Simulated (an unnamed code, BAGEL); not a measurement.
# CH4BFO at 2 levels of theory: results, times and hardware

CH4BFO has 8 atoms, and is taken here with a charge of −1 and with spin multiplicity 2. A run at the PBE0/def2-TZVPD level (190 basis functions) finished in 24 s in the unnamed code, on 1 thread of an Intel Xeon at 2.5 GHz (Skylake/Cascade Lake).

Neighbour distances include: B–F 1.35 Å, B–O 1.35 Å, B–C 1.56 Å, O–H 0.97 Å. Single point, computed with the unnamed code. Settings: def2-TZVPD (190 functions); unrestricted; no search from other starts. PBE0 took 24 s on 1 thread of an Intel Xeon at 2.5 GHz (Skylake/Cascade Lake). Result: energy −240.37643 hartree.

Another geometry was used too. Neighbour distances include: B–F 1.34 Å, B–O 1.35 Å, B–C 1.56 Å, O–H 0.96 Å. Single point, computed with BAGEL 1.2.2. Settings: 6-311+G** (112 functions); unrestricted; density fitting with qzvpp-jkfit. HF took 3.6 s on 1 thread of an Arm Neoverse V1. Result: energy −239.33971 hartree.

The PBE0/def2-TZVPD run was launched with `dft run input.yaml --threads 1 --pin off --max-ram 2610MiB --events-out events.jsonl --progress --plain --runs-dir runs`.

Each time is the wall time of a single run on a host shared with other jobs, which makes it rough. The unnamed code was a development build of December 2026, and later builds may differ in speed. Results belong to these settings; their convergence is not shown here.
